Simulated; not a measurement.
# CH4BF2N at 2 levels of theory: results, times and hardware

CH4BF2N (SMILES F.F[BH-]1C=[NH+]1) has 9 atoms, and is taken here as neutral and with spin multiplicity 1. A run at the r²SCAN-D4/def2-SVP level (90 basis functions) needed 2.8 s, on 1 thread of an Arm Neoverse V1. Every run below took under ten seconds.

Neighbour distances include: B–F 1.39 Å, C–N 1.27 Å, B–N 1.55 Å, B–C 1.57 Å. No bond of normal length joins CH3BFN and HF, which come within 1.68 Å. Single points, computed with an electronic-structure code. Each run used 1 thread of an Arm Neoverse V1.

| Method | Basis | Energy (hartree) | Wall time | Notes |
| --- | --- | --- | --- | --- |
| r²SCAN-D4 | def2-SVP (90 functions) | −319.40349 | 2.8 s | no search from other starts |
| HF | STO-3G (29 functions) | −313.85786 | 0.19 s |  |

No cost ratio is given, since the runs differ in settings.

The r²SCAN-D4/def2-SVP run was launched with `dft run input.yaml --threads 1 --pin off --max-ram 2610MiB --events-out events.jsonl --progress --plain --runs-dir runs`.

Times are wall-clock times, each measured once on a shared host, where other jobs can slow it. The times of the program are those of a development build of December 2026. Unless noted, its times include a search for a lower state from other starts. Results belong to these settings; their convergence is not shown here.
